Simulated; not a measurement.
# The cost of calculations on C2F2Si

C2F2Si (SMILES FC1=[Si]=C1F) has 5 atoms, and is taken here as neutral and with spin multiplicity 1. A run at the CCSD(T)/def2-TZVP level (161 basis functions) needed 71 s, on 1 thread of an AMD EPYC (Zen 3). Every run below took under five minutes.

Neighbour distances: Si–C 1.90 Å, C–F 1.35 Å, C–C 1.34 Å. Single points, computed with an electronic-structure code. Hardware for each run: 1 thread of an AMD EPYC (Zen 3).

| Method | Basis | Energy (hartree) | Wall time | Notes |
| --- | --- | --- | --- | --- |
| r²SCAN-D4 | def2-SVP (74 functions) | −564.82023 | 4.2 s | no search from other starts |
| HF | STO-3G (29 functions) | −556.37420 | 0.74 s |  |

No ratio is drawn from the two times, since the runs differ in settings.

Another geometry was used too. Neighbour distances: Si–C 1.85 Å, C–F 1.33 Å, C–C 1.34 Å. Single point, run with an electronic-structure code. Settings: def2-TZVP (161 functions). CCSD(T) (9 frozen orbitals) took 71 s on 1 thread of an AMD EPYC (Zen 3). Result: energy −564.49301 hartree, correlation energy −0.93367 hartree.

The CCSD(T)/def2-TZVP run was launched with `dft run input.yaml --threads 1 --pin off --max-ram 2610MiB --events-out events.jsonl --progress --plain --runs-dir runs`.

Each time is the wall time of a single run on a shared host, where other jobs can slow it. The times of the program are those of a development build of December 2026. Unless noted, its times include a search for a lower state from other starts. Results belong to these settings; their convergence is not shown here.
